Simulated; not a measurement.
# What PBE and r²SCAN cost for Al16O

The system is a slab of composition Al16O. A run at the r²SCAN level (17 atoms, 6×6×1 k mesh) took 8.7 s, on one NVIDIA H100 GPU and 2 threads of an AMD EPYC 7R13 (Zen 3).

Cell: 17 atoms, edges of 5.728, 5.728 and 23.515 Å, angles of 90°, 90° and 60°. Single points with forces, run with an electronic-structure code. Settings: a 6×6×1 k mesh; no spin polarisation. Hardware for each run: one NVIDIA H100 GPU and 2 threads of an AMD EPYC 7R13 (Zen 3).
- PBE (plane waves to 420 eV with PAW): 7.4 s; no gap, largest force 0.284 eV/Å
- revPBE-D3(BJ) (plane waves to 420 eV with PAW): 7.8 s; no gap, largest force 0.219 eV/Å
- r²SCAN (plane waves to 500 eV with PAW): 8.7 s; no gap, largest force 0.358 eV/Å

No ratio to PBE is drawn for r²SCAN, since the runs differ in settings.

Times are wall-clock times, each measured once on a host shared with other jobs, which makes it rough. Other jobs may have used the GPU too. The program was a development build of December 2026, and later builds may differ in speed. The results hold for the settings shown, and need not be converged.
